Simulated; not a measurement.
# What PBE and PBE0 cost for La2H8O7

La2H8O7 has 17 atoms, and is taken here with a charge of +1 and with spin multiplicity 2. A run at the PBE0-D4/def2-TZVP level (345 basis functions) took 64 s, on 4 threads of an Arm Neoverse V2.

Neighbour distances: La–La 3.48 Å, La–O 2.21 to 2.64 Å, La–H 2.62 to 2.63 Å, O–H 0.97 to 1.00 Å. Single points, run with an electronic-structure code. Settings: def2-TZVP (345 functions); unrestricted; no search from other starts; core potential. Hardware for each run: 4 threads of an Arm Neoverse V2.

| Method | Energy (hartree) | Wall time | Notes |
| --- | --- | --- | --- |
| PBE-D4 | −594.43299 | 48 s | started from an earlier run |
| PBE0-D4 | −594.34541 | 64 s |  |

No cost ratio is given, since the runs differ in settings.

The PBE0-D4 run was launched with `dft run in.yaml --threads 4 --pin off --events-out ev --progress --plain --max-ram 4787MiB`.

Times are wall-clock times, each measured once on a host shared with other jobs, which makes it rough. The times of the program are those of a development build of December 2026. The results hold for the settings shown, and need not be converged.
